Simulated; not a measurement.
# The cost of calculations on C2H3Cl2In

C2H3Cl2In has 8 atoms, and is taken here with a charge of +1 and with spin multiplicity 2. A run at the PBE0-D4/def2-TZVP level (204 basis functions) needed 28 s, on 2 threads of an AMD EPYC 7R13 (Zen 3). Every run below took under a minute.

Neighbour distances: In–Cl 2.34 to 2.35 Å, In–C 2.13 Å, C–C 1.34 Å, C–H 1.10 Å. Single points, run with an electronic-structure code. Settings: def2-TZVP (204 functions); unrestricted; no search from other starts; core potential. Each run used 2 threads of an AMD EPYC 7R13 (Zen 3).
- PBE-D4 (started from an earlier run): 11 s; energy −1187.84757 hartree
- PBE0-D4: 28 s; energy −1187.91091 hartree
- ωB97X-V (started from an earlier run): 50 s; energy −1188.10946 hartree

No ratio to PBE-D4 is drawn for PBE0-D4 or ωB97X-V, because of different settings or a start from an earlier run.

The PBE0-D4 run was launched with `dft run in.yaml --threads 2 --pin off --events-out ev --progress --plain --max-ram 20480MiB --backend cpu`.

Each time is the wall time of a single run on a host shared with other jobs, which makes it rough. The times of the program are those of a development build of December 2026. The results hold for the settings shown, and need not be converged.
